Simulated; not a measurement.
# What HF and r²SCAN cost for C5H4O2S

C5H4O2S (SMILES O=c1cc(S)cco1) has 12 atoms, and is taken here as neutral and with spin multiplicity 1. A run at the r²SCAN-D4/def2-SVP level (136 basis functions) needed 0.62 s, on 4 threads of an AMD EPYC 9R45 (Zen 5). Every run below took under ten seconds.

Neighbour distances include: C–S 1.75 Å, C–O 1.20 to 1.39 Å, C–C 1.35 to 1.44 Å, S–H 1.33 Å. Single points, run with an electronic-structure code. Each run used 4 threads of an AMD EPYC 9R45 (Zen 5).
- r²SCAN-D4 (def2-SVP, 136 functions; no search from other starts): 0.62 s; energy −740.97953 hartree
- HF (STO-3G, 48 functions): 0.10 s; energy −730.15972 hartree

No cost ratio is given, since the runs differ in settings.

The r²SCAN-D4/def2-SVP run was launched with `dft run input.yaml --threads 4 --pin off --max-ram 7830MiB --events-out events.jsonl --progress --plain --runs-dir runs`.

Times are wall-clock times, each measured once on a shared host, where other jobs can slow it. The program was a development build of December 2026, and later builds may differ in speed. Unless noted, its times include a search for a lower state from other starts. Results belong to these settings; their convergence is not shown here.
